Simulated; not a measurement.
# How long does r²SCAN take for MoN?

The system is a crystal of composition MoN. A relaxation of cell and atoms at the r²SCAN level (2 atoms, 18×18×14 k mesh) finished in 85 s, on 1 thread of an Intel Xeon Platinum 8488C (Sapphire Rapids). Every run below took under five minutes.

Starting cell: 2 atoms, space group P-6m2, edges of 2.886, 2.886 and 2.856 Å, angles of 90°, 90° and 120°, 10.30 Å³ per atom. Relaxations of cell and atoms, computed with an electronic-structure code. Settings: an 18×18×14 k mesh; no spin polarisation.
- PBE (plane waves to 420 eV with PAW): 50 s on 1 thread of an Arm Neoverse V1; relaxed volume 10.18 Å³/atom, no gap
- r²SCAN (plane waves to 500 eV with PAW; also fields on a grid): 85 s on 1 thread of an Intel Xeon Platinum 8488C (Sapphire Rapids); relaxed volume 10.07 Å³/atom, no gap

No ratio is drawn from the two times, since the runs differ in hardware and settings.

The r²SCAN run was launched with `dft run input.yaml --threads 1 --pin off --max-ram 2560MiB --backend cpu --events-out ev --progress --plain --runs-dir out`.

Each time is the wall time of a single run on a shared host, where other jobs can slow it. The program was a development build of December 2026, and later builds may differ in speed. Results belong to these settings; their convergence is not shown here.
